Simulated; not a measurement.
# How long does r²SCAN take for Ru2B3?

The system is a crystal of composition Ru2B3. A relaxation of cell and atoms at the r²SCAN level (5 atoms, 6×6×4 k mesh) needed 39 s, on 1 thread of a virtual AMD Turin (Zen 5). Every run below took under a minute.

Starting cell: 5 atoms, space group P-3m1, edges of 3.252, 3.252 and 5.060 Å, angles of 90°, 90° and 120°, 9.27 Å³ per atom. Relaxations of cell and atoms, computed with an electronic-structure code. Settings: a 6×6×4 k mesh; no spin polarisation.
- PBE (plane waves to 420 eV with PAW): 52 s on 1 thread of an Intel Xeon Platinum 8259CL (Cascade Lake); relaxed volume 9.56 Å³/atom, no gap
- r²SCAN (plane waves to 500 eV with PAW): 39 s on 1 thread of a virtual AMD Turin (Zen 5); relaxed volume 10.11 Å³/atom, no gap

No ratio is drawn from the two times, since the runs differ in hardware and settings.

The r²SCAN run was launched with `dft run input.yaml --threads 1 --pin off --max-ram 3072MiB --backend cpu --events-out ev --progress --plain --runs-dir out`.

Each time is the wall time of a single run on a shared host, where other jobs can slow it. The program was a development build of December 2026, and later builds may differ in speed. Results belong to these settings; their convergence is not shown here.
